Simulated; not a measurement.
# The cost of calculations on CH4FInO2

CH4FInO2 has 9 atoms, and is taken here with a charge of +1 and with spin multiplicity 2. A run at the ωB97X-V/def2-mTZVP level (134 basis functions) needed 2.0 min, on 4 threads of an Arm Neoverse V1. Every run below took under five minutes.

Neighbour distances include: In–F 1.94 Å, In–O 1.96 to 1.97 Å, C–O 1.41 Å, O–H 0.96 Å. Single point with forces, computed with an electronic-structure code. Settings: def2-mTZVP (134 functions); unrestricted; core potential. ωB97X-V took 2.0 min on 4 threads of an Arm Neoverse V1. Result: energy −480.58100 hartree.

Another geometry was used too. Neighbour distances include: In–F 2.17 Å, In–O 1.87 to 2.00 Å, C–O 1.30 Å, O–H 1.11 Å. No bond of normal length joins CH3FInO2 and H, which come within 1.35 Å. The geometry need not be a minimum. Single point with forces, run with an electronic-structure code. Settings: def2-mTZVPP (147 functions); unrestricted; core potential. r²SCAN+rVV10 took 11 s on 4 threads of an Arm Neoverse V1. Result: energy −480.39925 hartree.

The ωB97X-V/def2-mTZVP run was launched with `dft run in.yaml --threads 4 --pin off --events-out ev --progress --plain --max-ram 10444MiB`.

Times are wall-clock times, each measured once on a shared host, where other jobs can slow it. The program was a development build of December 2026, and later builds may differ in speed. Unless noted, its times include a search for a lower state from other starts. The results hold for the settings shown, and need not be converged.
